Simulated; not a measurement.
# Timings for C16H14: PBE, CCSD(T) and more

C16H14 (SMILES [H]C=Cc1ccc(C=Cc2ccccc2)cc1) has 30 atoms, and is taken here as neutral and with spin multiplicity 1. A run at the CCSD(T)/def2-SVP level (294 basis functions) needed 21 s, on one NVIDIA H100 GPU and 2 threads of an AMD EPYC 7R13 (Zen 3), building on an earlier run. Every run below took under a minute.

Neighbour distances: C–C 1.35 to 1.47 Å, C–H 1.10 to 1.11 Å. Single points, computed with an electronic-structure code. Each one ran with one NVIDIA H100 GPU and 2 threads of an AMD EPYC 7R13 (Zen 3).

| Method | Basis | Energy (hartree) | Correlation energy (hartree) | HOMO–LUMO gap (eV) | Dipole (D) | Wall time | Notes |
| --- | --- | --- | --- | --- | --- | --- | --- |
| PBE-D3(BJ) | cc-pVDZ (294 functions) | −617.37271 | – | – | 0.27 | 7.5 s | also forces |
| r²SCAN-D4 | def2-TZVP (580 functions) | −617.96578 | – | 2.57 | 0.32 | 8.0 s | no search from other starts; density fitting; started from an earlier run; also forces |
| HF | STO-3G (94 functions) | −606.52453 | – | 10.08 | – | 6.0 s | no search from other starts |
| PBE0-D4 | def2-TZVP (580 functions) | −617.59654 | – | 3.86 | – | 7.0 s | no search from other starts; density fitting; started from an earlier run |
| PBE-QIDH | def2-TZVP (580 functions) | −617.44436 | – | – | – | 10 s | 16 frozen orbitals; no search from other starts; density fitting; started from an earlier run; also forces |
| MP2 | def2-TZVP (580 functions) | −616.70702 | −2.48956 | – | – | 6.0 s | 16 frozen orbitals; no search from other starts; started from an earlier run |
| RPA@PBE | def2-TZVP (580 functions) | −618.01150 | −3.93434 | – | – | 8.0 s | 16 frozen orbitals; no search from other starts; started from an earlier run |
| CCSD(T) | def2-SVP (294 functions) | −615.84745 | −2.28277 | – | – | 21 s | 16 frozen orbitals; no search from other starts; started from an earlier run |

No ratio to PBE-D3(BJ)/cc-pVDZ is drawn for the higher levels, since the runs differ in settings.

The CCSD(T)/def2-SVP run was launched with `dft run in.yaml --threads 2 --pin off --events-out ev --progress --plain --max-ram 32768MiB --backend cuda --devices 0, --max-vram 18GiB`.

Times are wall-clock times, each measured once on a shared host, where other jobs can slow it. Other jobs may have used the GPU too. The times of the program are those of a development build of December 2026. Unless noted, its times include a search for a lower state from other starts. The results hold for the settings shown, and need not be converged.
